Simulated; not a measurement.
# Timings for Ti3AlC2: PBE and r²SCAN

The system is a crystal of composition Ti3AlC2. A run at the r²SCAN level (6 atoms, 12×12×4 k mesh) needed 5.0 min, on 1 thread of an Arm Neoverse N1.

Starting cell: 6 atoms, space group P3m1, edges of 3.683, 3.683 and 8.557 Å, angles of 90°, 90° and 120°, 16.75 Å³ per atom. Relaxation of cell and atoms, computed with an electronic-structure code. Settings: plane waves to 420 eV with PAW; a 5×5×2 k mesh; no spin polarisation. PBE took 93 s on 1 thread of an Arm Neoverse N1. Result: relaxed volume 13.73 Å³/atom, no gap.

Another cell: 6 atoms, space group P3m1, edges of 3.067, 3.067 and 10.103 Å, angles of 90°, 90° and 120°, 13.72 Å³ per atom. Single point with forces, stress and populations, run with an electronic-structure code. Settings: plane waves to 500 eV with PAW; a 12×12×4 k mesh; spin-polarised. r²SCAN took 5.0 min on 1 thread of an Arm Neoverse N1. Result: no gap, pressure −1.0 GPa, largest force 0.216 eV/Å, net moment 0.41 μB.

The r²SCAN run was launched with `dft run input.yaml --threads 1 --pin off --max-ram 2560MiB --backend cpu --events-out ev --progress --plain --runs-dir out`.

Times are wall-clock times, each measured once on a host shared with other jobs, which makes it rough. The times of the program are those of a development build of December 2026. With spin, its times can include a search for a lower state. Some runs may not have reached the lowest state. Results belong to these settings; their convergence is not shown here.
